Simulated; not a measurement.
# What r²SCAN and CCSD(T) cost for C5H4BNO

C5H4BNO (SMILES N#CC1=CB(O)C=C1) has 12 atoms, and is taken here as neutral and with spin multiplicity 1. A run at the CCSD(T)/def2-SVP level (132 basis functions) took 60 s, on 2 threads of an Intel Xeon at 2.5 GHz (Skylake/Cascade Lake). Every run below took under five minutes.

Neighbour distances include: C–N 1.17 Å, B–O 1.35 Å, C–C 1.35 to 1.52 Å, B–C 1.59 Å. Single points, computed with an electronic-structure code. Hardware for each run: 2 threads of an Intel Xeon at 2.5 GHz (Skylake/Cascade Lake).
- MP2 (def2-TZVPP, 304 functions; 8 frozen orbitals): 46 s; energy −347.08549 hartree, correlation energy −1.27944 hartree
- CCSD(T) (def2-SVP, 132 functions; 8 frozen orbitals): 60 s; energy −346.54618 hartree, correlation energy −1.13367 hartree

No cost ratio is given, since the runs differ in settings.

Another geometry was used too. Neighbour distances include: C–N 1.15 Å, B–O 1.32 Å, C–C 1.33 to 1.49 Å, B–C 1.59 Å. Single point, run with an electronic-structure code. Settings: def2-SVP (132 functions); no search from other starts. r²SCAN-D4 took 8.2 s on 2 threads of an Intel Xeon at 2.5 GHz (Skylake/Cascade Lake). Result: energy −347.30037 hartree, HOMO–LUMO gap 2.45 eV.

The CCSD(T)/def2-SVP run was launched with `dft run input.yaml --threads 2 --pin off --max-ram 5220MiB --events-out events.jsonl --progress --plain --runs-dir runs`.

Times are wall-clock times, each measured once on a shared host, where other jobs can slow it. The times of the program are those of a development build of December 2026. Unless noted, its times include a search for a lower state from other starts. Results belong to these settings; their convergence is not shown here.
